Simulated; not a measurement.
Timings for Cs2PtF6: PBE and r²SCAN

The system is a crystal of composition Cs2PtF6. A relaxation of cell and atoms at the r²SCAN level (9 atoms, 6×6×6 k mesh) needed 1.8 min, on 1 thread of an Arm Neoverse V2.

Starting cell: 9 atoms, space group P-3m1, edges of 6.219, 6.219 and 4.992 Å, angles of 90°, 90° and 120°, 18.58 Å³ per atom. Relaxations of cell and atoms, run with an electronic-structure code. Settings: a 6×6×6 k mesh; no spin polarisation. Hardware for each run: 1 thread of an Arm Neoverse V2.

Method  Basis        Relaxed volume (Å³/atom)  Gap (eV)  Wall time
PBE     PAW, 420 eV  20.36                     2.64      2.3 min
r²SCAN  PAW, 500 eV  18.70                     3.27      1.8 min

No ratio is drawn from the two times, since the runs differ in settings.

The r²SCAN run was launched with:
    dft run input.yaml --threads 1 --pin off --max-ram 2560MiB --backend cpu --events-out ev --progress --plain --runs-dir out

Each time is the wall time of a single run on a shared host, where other jobs can slow it. The times of the program are those of a development build of December 2026. Gaps are read on the k mesh, which can miss the band edges. The results hold for the settings shown, and need not be converged.
